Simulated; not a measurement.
# What PBE and CCSD(T) cost for Hg2TeF2

Hg2TeF2 has 5 atoms, and is taken here as neutral and with spin multiplicity 1. A run at the CCSD(T)/def2-SVP level (118 basis functions) finished in 72 s, on 4 threads of an Arm Neoverse N1, building on an earlier run. Every run below took under five minutes.

Neighbour distances: Hg–Hg 2.62 Å, Hg–Te 2.69 Å, Hg–F 1.98 Å, Te–F 1.96 Å. Single points, computed with an electronic-structure code. Settings: no search from other starts; core potential; started from an earlier run. Each run used 4 threads of an Arm Neoverse N1.

| Method | Basis | Energy (hartree) | Correlation energy (hartree) | HOMO–LUMO gap (eV) | Dipole (D) | Wall time | Notes |
| --- | --- | --- | --- | --- | --- | --- | --- |
| PBE-D4 | def2-TZVP (198 functions) | −774.73009 | – | 1.77 | 3.68 | 4.4 s | also forces |
| r²SCAN-D4 | def2-TZVP (198 functions) | −774.99922 | – | 2.15 | – | 7.5 s |  |
| PBE0-D4 | def2-TZVP (198 functions) | −774.65413 | – | 3.67 | – | 7.0 s |  |
| r²SCAN0-D4 | def2-TZVP (198 functions) | −774.81885 | – | 3.90 | – | 10 s |  |
| PBE-QIDH | def2-TZVP (198 functions) | −774.08635 | – | – | – | 11 s | 6 frozen orbitals |
| CCSD(T) | def2-SVP (118 functions) | −771.96786 | −1.21466 | – | – | 72 s | 6 frozen orbitals |

No ratio to PBE-D4/def2-TZVP is drawn for the higher levels, since the runs differ in settings.

The CCSD(T)/def2-SVP run was launched with `dft run in.yaml --threads 4 --pin off --events-out ev --progress --plain --max-ram 3916MiB`.

Times are wall-clock times, each measured once on a host shared with other jobs, which makes it rough. The program was a development build of December 2026, and later builds may differ in speed. The results hold for the settings shown, and need not be converged.
